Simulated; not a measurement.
CH2BrO at 11 levels of theory: results, times and hardware

CH2BrO (SMILES C=O.[Br-]) has 5 atoms, and is taken here with a charge of −1 and with spin multiplicity 1. A run at the CCSD(T)/def2-TZVPPD level (168 basis functions) took 29 s, on 2 threads of an Intel Xeon Platinum 8488C (Sapphire Rapids). Every run below took under a minute.

Neighbour distances: C–O 1.21 Å, C–H 1.10 Å. No bond of normal length joins Br and CH2O, which come within 2.91 Å. Single points, run with an electronic-structure code. Each one ran with 2 threads of an Intel Xeon Platinum 8488C (Sapphire Rapids).

Method     Basis                        Energy (hartree)  Correlation energy (hartree)  Wall time  Notes
PBE-D4     def2-TZVPPD (168 functions)  −2688.29181       –                             1.1 s
revPBE-D4  def2-TZVPPD (168 functions)  −2688.56092       –                             1.3 s
B97M-V     def2-TZVPPD (168 functions)  −2688.31858       –                             4.5 s
r²SCAN-D4  def2-TZVPPD (168 functions)  −2688.72884       –                             2.2 s
HF         STO-3G (30 functions)        −2656.89666       –                             0.10 s
B3LYP-D4   def2-TZVPPD (168 functions)  −2688.84713       –                             1.8 s
HSE06-D4   def2-TZVPPD (168 functions)  −2688.37716       –                             1.8 s
ωB97M-V    def2-TZVPPD (168 functions)  −2688.62090       –                             4.3 s
B2PLYP     def2-TZVPPD (168 functions)  −2688.34195       –                             3.3 s      11 frozen orbitals
MP2        def2-QZVPPD (293 functions)  −2687.50188       −1.03207                      8.0 s      11 frozen orbitals
CCSD(T)    def2-TZVPPD (168 functions)  −2687.14273       −0.72637                      29 s       11 frozen orbitals

With matching settings and hardware, ωB97M-V/def2-TZVPPD took about 3.7 times as long as PBE-D4/def2-TZVPPD, B2PLYP/def2-TZVPPD about 2.9 times and CCSD(T)/def2-TZVPPD about 25 times. No ratio to PBE-D4/def2-TZVPPD is drawn for MP2/def2-QZVPPD, since the runs differ in settings.

The CCSD(T)/def2-TZVPPD run was launched with:
    dft run in.yaml --threads 2 --pin off --events-out ev --progress --plain --max-ram 5222MiB

Times are wall-clock times, each measured once on a shared host, where other jobs can slow it. The times of the program are those of a development build of December 2026. Unless noted, its times include a search for a lower state from other starts. The results hold for the settings shown, and need not be converged.
